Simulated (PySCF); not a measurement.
# How long does CCSD(T) take for Si2NH8F?

Si2NH8F has 12 atoms, and is taken here as neutral and with spin multiplicity 1. A run at the CCSD(T)/def2-TZVP level (184 basis functions) took 4.4 min in PySCF, on 2 threads of an Intel Xeon 6975P-C (Granite Rapids). Every run below took under five minutes.

Neighbour distances: Si–N 1.77 to 1.87 Å, Si–H 1.48 to 1.51 Å, N–H 1.02 to 1.17 Å. No bond of normal length joins Si2NH8 and F, which come within 1.26 Å. The geometry comes from a search for a transition state. Single points, run with PySCF 2.14.0. Settings: density fitting. Each one ran with 2 threads of an Intel Xeon 6975P-C (Granite Rapids).

| Method | Basis | Energy (hartree) | Correlation energy (hartree) | HOMO–LUMO gap (eV) | Dipole (D) | Wall time | Notes |
| --- | --- | --- | --- | --- | --- | --- | --- |
| PBE-D4 | def2-TZVPP (258 functions) | −738.02754 | – | 5.28 | 3.60 | 14 s |  |
| SVWN5 | def2-TZVPP (258 functions) | −735.04520 | – | 5.10 | 3.63 | 9.3 s |  |
| r²SCAN-D4 | def2-TZVPP (258 functions) | −738.37082 | – | 6.02 | 3.70 | 24 s |  |
| B3LYP-D4 | def2-TZVPP (258 functions) | −738.56391 | – | 7.10 | 3.77 | 14 s |  |
| PBE0-D4 | def2-TZVPP (258 functions) | −738.09147 | – | 7.50 | 3.77 | 11 s |  |
| ωB97M-V | def2-TZVPP (258 functions) | −738.38640 | – | 11.41 | 3.79 | 65 s |  |
| PBE-QIDH | def2-TZVPP (258 functions) | −737.89962 | – | – | – | 12 s | 12 frozen orbitals |
| MP2 | def2-TZVPP (258 functions) | −737.27092 | −0.76533 | – | – | 2.6 s | 12 frozen orbitals |
| CCSD(T) | def2-TZVP (184 functions) | −737.31710 | −0.81482 | – | – | 4.4 min | 12 frozen orbitals |

At the same numerical settings on the same kind of machine, r²SCAN-D4/def2-TZVPP took about 1.8 times as long as PBE-D4/def2-TZVPP, ωB97M-V/def2-TZVPP about 4.8 times and PBE-QIDH/def2-TZVPP about 0.89 times. A ratio under one can come from fewer iterations or a quieter host. No ratio to PBE-D4/def2-TZVPP is drawn for MP2/def2-TZVPP or CCSD(T)/def2-TZVP, because of different settings or a very short run.

The CCSD(T)/def2-TZVP run was launched with `python input.py`.

Each time is the wall time of a single run on a host shared with other jobs, which makes it rough. The results hold for the settings shown, and need not be converged.
